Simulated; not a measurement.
BP2H7Se at 7 levels of theory: results, times and hardware

BP2H7Se (SMILES B[SeH].PP) has 11 atoms, and is taken here as neutral and with spin multiplicity 1. A run at the RPA@PBE/def2-SVPD level (165 basis functions) finished in 17 s, on 1 thread of an Intel Xeon at 2.7 GHz. Every run below took under a minute.

Neighbour distances include: B–Se 1.87 Å, P–P 2.15 Å, Se–H 1.45 Å, P–H 1.39 to 1.40 Å. No bond of normal length joins BH3Se and P2H4, which come within 2.64 Å. Single points, computed with an electronic-structure code. Settings: def2-SVPD (165 functions). Each one ran with 1 thread of an Intel Xeon at 2.7 GHz.

Method         Energy (hartree)  Correlation energy (hartree)  Wall time  Notes
PBE-D3(BJ)     −3112.04992       –                             5.4 s
PBEsol-D3(BJ)  −3109.09840       –                             4.8 s
B3LYP          −3112.86196       –                             6.9 s
CAM-B3LYP-D4   −3112.89436       –                             9.3 s
LC-ωPBE        −3112.22012       –                             7.5 s
MP2            −3110.15202       −0.60848                      8.4 s      20 frozen orbitals
RPA@PBE        −3110.54798       −1.05273                      17 s       20 frozen orbitals

On like hardware and at like settings, LC-ωPBE took about 1.4 times as long as PBE-D3(BJ), and RPA@PBE about 3.2 times. No ratio to PBE-D3(BJ) is drawn for B3LYP or MP2, since the runs differ in settings.

The RPA@PBE run was launched with:
    dft run in.yaml --threads 1 --pin off --max-ram 2610MiB --events-out events.jsonl --progress --plain --runs-dir runs

Each time is the wall time of a single run on a shared host, where other jobs can slow it. The times of the program are those of a development build of December 2026. Unless noted, its times include a search for a lower state from other starts. Results belong to these settings; their convergence is not shown here.
